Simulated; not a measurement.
# Timings for GaGeH5OF: r²SCAN, CCSD(T) and more

GaGeH5OF (SMILES [F][GaH][OH+][GeH3]) has 9 atoms, and is taken here with a charge of +1 and with spin multiplicity 1. A run at the CCSD(T)/def2-SVP level (117 basis functions) took 9.3 s, on 2 threads of an Intel Xeon 6975P-C (Granite Rapids).

Neighbour distances include: Ga–F 1.73 Å, Ge–O 1.95 Å, Ga–O 1.89 Å, Ge–H 1.52 to 1.53 Å. Single points, run with an electronic-structure code. Each one ran with 2 threads of an Intel Xeon 6975P-C (Granite Rapids).

| Method | Basis | Energy (hartree) | Correlation energy (hartree) | HOMO–LUMO gap (eV) | Wall time | Notes |
| --- | --- | --- | --- | --- | --- | --- |
| PBE0 | def2-TZVPD (233 functions) | −4179.12466 | – | 8.32 | 6.3 s | also forces |
| MP2 | def2-TZVPP (228 functions) | −4176.72085 | −0.96709 | – | 3.9 s | 20 frozen orbitals |
| CCSD(T) | def2-SVP (117 functions) | −4175.86157 | −0.84375 | – | 9.3 s | 20 frozen orbitals |

No ratio to PBE0/def2-TZVPD is drawn for MP2/def2-TZVPP or CCSD(T)/def2-SVP, since the runs differ in settings.

Another geometry was used too. Neighbour distances include: Ga–F 1.72 Å, Ge–O 2.03 Å, Ga–O 1.92 Å, Ge–H 1.50 to 1.51 Å. Single point, run with an electronic-structure code. Settings: def2-SVP (117 functions); no search from other starts. r²SCAN-D4 took 1.0 s on 2 threads of an Intel Xeon 6975P-C (Granite Rapids). Result: energy −4178.99625 hartree, HOMO–LUMO gap 6.84 eV.

The CCSD(T)/def2-SVP run was launched with `dft run input.yaml --threads 2 --pin off --max-ram 4350MiB --events-out events.jsonl --progress --plain --runs-dir runs`.

Each time is the wall time of a single run on a host shared with other jobs, which makes it rough. The program was a development build of December 2026, and later builds may differ in speed. Unless noted, its times include a search for a lower state from other starts. The results hold for the settings shown, and need not be converged.
